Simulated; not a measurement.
Timings for CuB: PBE, CCSDT(Q) and more

CuB has 2 atoms, and is taken here as neutral and with spin multiplicity 3, which need not be its ground state. A run at the CCSDT(Q)/def2-TZVPP level (95 basis functions) finished in 31 s, on one NVIDIA H100 GPU and 2 threads of an AMD EPYC 7R13 (Zen 3).

Neighbour distances: Cu–B 1.89 Å. Single points, run with an electronic-structure code. Settings: def2-TZVPP (95 functions); unrestricted.

Method    Energy (hartree)  Correlation energy (hartree)  Wall time  Hardware                                            Notes
LDA       −1662.16125       –                             2.1 s      1 × NVIDIA H100 + 2 threads, AMD EPYC 7R13 (Zen 3)
PBE       −1664.92977       –                             2.3 s      1 × NVIDIA H100 + 2 threads, AMD EPYC 7R13 (Zen 3)
r²SCAN    −1665.18294       –                             2.4 s      1 × NVIDIA H100 + 2 threads, AMD EPYC 7R13 (Zen 3)
HF        −1663.47219       –                             6.0 s      1 thread, AMD EPYC 7R13 (Zen 3)
B3LYP     −1665.26095       –                             1.3 s      1 × NVIDIA H100 + 2 threads, AMD EPYC 7R13 (Zen 3)
PBE0      −1664.92420       –                             1.3 s      1 × NVIDIA H100 + 2 threads, AMD EPYC 7R13 (Zen 3)
ωB97M-V   −1665.09887       –                             2.0 s      1 × NVIDIA H100 + 2 threads, AMD EPYC 7R13 (Zen 3)
B2PLYP    −1664.90139       –                             1.9 s      1 × NVIDIA H100 + 2 threads, AMD EPYC 7R13 (Zen 3)  10 frozen orbitals
RPA@PBE   −1664.18041       −0.77003                      3.1 s      1 × NVIDIA H100 + 2 threads, AMD EPYC 7R13 (Zen 3)  10 frozen orbitals
CCSD(T)   −1664.00817       −0.53597                      11 s       1 × NVIDIA H100 + 2 threads, AMD EPYC 7R13 (Zen 3)  10 frozen orbitals
CCSDT(Q)  −1664.00872       −0.53651                      31 s       1 × NVIDIA H100 + 2 threads, AMD EPYC 7R13 (Zen 3)  10 frozen orbitals

No ratio to PBE is drawn for the higher levels, because of searches for a lower state. CCSDT(Q) lies 0.55 millihartree below CCSD(T). The T1 diagnostic reaches 0.045, so coupled cluster is less dependable here than usual.

The CCSDT(Q) run was launched with:
    dft run in.yaml --threads 2 --pin off --events-out ev --progress --plain --max-ram 15360MiB --backend cuda --devices 0, --max-vram 18GiB

Times are wall-clock times, each measured once on a shared host, where other jobs can slow it. Other jobs may have used the GPU too. The times of the program are those of a development build of December 2026. Unless noted, its times include a search for a lower state from other starts. Results belong to these settings; their convergence is not shown here.
